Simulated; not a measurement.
# Timings for B2H2O4: PBE, PBE0 and more

B2H2O4 has 8 atoms, and is taken here with a charge of −1 and with spin multiplicity 2. A run at the PBE0-D4/def2-TZVPD level (252 basis functions) took 13 s, on 4 threads of an Intel Xeon Platinum 8259CL (Cascade Lake), building on an earlier run. Every run below took under a minute.

Neighbour distances: O–O 1.43 Å, B–O 1.34 to 1.39 Å, O–H 0.96 Å, B–H 1.20 Å. Single points, computed with an electronic-structure code. Settings: def2-TZVPD (252 functions); unrestricted; no search from other starts; started from an earlier run. Each one ran with 4 threads of an Intel Xeon Platinum 8259CL (Cascade Lake).

| Method | Energy (hartree) | Wall time |
| --- | --- | --- |
| PBE-D4 | −351.70808 | 10 s |
| r²SCAN-D4 | −351.91124 | 15 s |
| PBE0-D4 | −351.69983 | 13 s |

No ratio to PBE-D4 is drawn for r²SCAN-D4 or PBE0-D4, because of a start from an earlier run. The highest filled level lies above zero in at least one run, where the extra charge is then held only by the finite basis.

The PBE0-D4 run was launched with `dft run in.yaml --threads 4 --pin off --events-out ev --progress --plain --max-ram 3916MiB`.

Each time is the wall time of a single run on a shared host, where other jobs can slow it. The program was a development build of December 2026, and later builds may differ in speed. The results hold for the settings shown, and need not be converged.
